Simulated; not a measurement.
# UO3: results and run times by method

The system is a crystal of composition UO3. A run at the HSE06-D3(BJ) level (4 atoms, 4×4×4 k mesh) needed 8.2 s, on 4 threads of an Intel Xeon 6975P-C (Granite Rapids). Every run below took under ten seconds.

Cell: 4 atoms, space group P-3m1, edges of 3.809, 3.809 and 4.150 Å, angles of 90°, 90° and 120°, 13.03 Å³ per atom. Single points with forces, stress, populations and fields on a grid, computed with an electronic-structure code. Settings: plane waves to 420 eV with PAW; a 4×4×4 k mesh; no spin polarisation. Each one ran with 4 threads of an Intel Xeon 6975P-C (Granite Rapids).

| Method | Gap (eV) | Pressure (GPa) | Largest force (eV/Å) | Wall time | Notes |
| --- | --- | --- | --- | --- | --- |
| PBE | 1.68 | 0.0 | 0.010 | 0.43 s |  |
| HSE06-D3(BJ) | 2.93 | −13.4 | 0.307 | 8.2 s | also DOS |

No cost ratio is given, since the runs differ in settings. The gap is 1.25 eV wider with HSE06-D3(BJ) than with PBE.

The HSE06-D3(BJ) run was launched with `dft run input.yaml --threads 4 --pin off --max-ram 8192MiB --backend cpu --events-out ev --progress --plain --runs-dir out`.

Each time is the wall time of a single run on a host shared with other jobs, which makes it rough. The times of the program are those of a development build of December 2026. Gaps are read on the k mesh, which can miss the band edges. Results belong to these settings; their convergence is not shown here.
